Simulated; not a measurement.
Timings for Sr2S2: PBE, CCSD(T) and more

Sr2S2 has 4 atoms, and is taken here with a charge of +1 and with spin multiplicity 4, which need not be its ground state. A run at the CCSD(T)/def2-TZVPP level (164 basis functions) needed 2.7 min, on 4 threads of an Arm Neoverse V2, building on an earlier run.

Neighbour distances: Sr–S 2.81 Å. Single points, run with an electronic-structure code. Settings: unrestricted; no search from other starts; core potential; started from an earlier run. Each one ran with 4 threads of an Arm Neoverse V2.

Method     Basis                       Energy (hartree)  Correlation energy (hartree)  Wall time  Notes
BLYP-D4    def2-TZVP (140 functions)   −857.65717        –                             3.3 s
PBE-D4     def2-TZVP (140 functions)   −857.37335        –                             2.7 s
B97M-V     def2-TZVP (140 functions)   −857.54078        –                             12 s
r²SCAN-D4  def2-TZVP (140 functions)   −857.68082        –                             7.0 s
HF         def2-TZVP (140 functions)   −855.70759        –                             8.5 s
B3LYP-D4   def2-TZVP (140 functions)   −857.76697        –                             4.5 s
PBE0-D4    def2-TZVP (140 functions)   −857.41200        –                             3.6 s
ωB97X-V    def2-TZVP (140 functions)   −857.52287        –                             45 s
MP2        def2-TZVP (140 functions)   −856.31906        −0.61146                      2.6 s      10 frozen orbitals
RPA@PBE    def2-TZVP (140 functions)   −856.69887        −1.05526                      4.4 s      10 frozen orbitals
CCSD(T)    def2-TZVPP (164 functions)  −856.50834        −0.79954                      2.7 min    10 frozen orbitals

No ratio to PBE-D4/def2-TZVP is drawn for the higher levels, because of different settings or a start from an earlier run. The T1 diagnostic reaches 0.077, so coupled cluster is less dependable here than usual.

The CCSD(T)/def2-TZVPP run was launched with:
    dft run in.yaml --threads 4 --pin off --events-out ev --progress --plain --max-ram 3916MiB

Each time is the wall time of a single run on a host shared with other jobs, which makes it rough. The program was a development build of December 2026, and later builds may differ in speed. The results hold for the settings shown, and need not be converged.
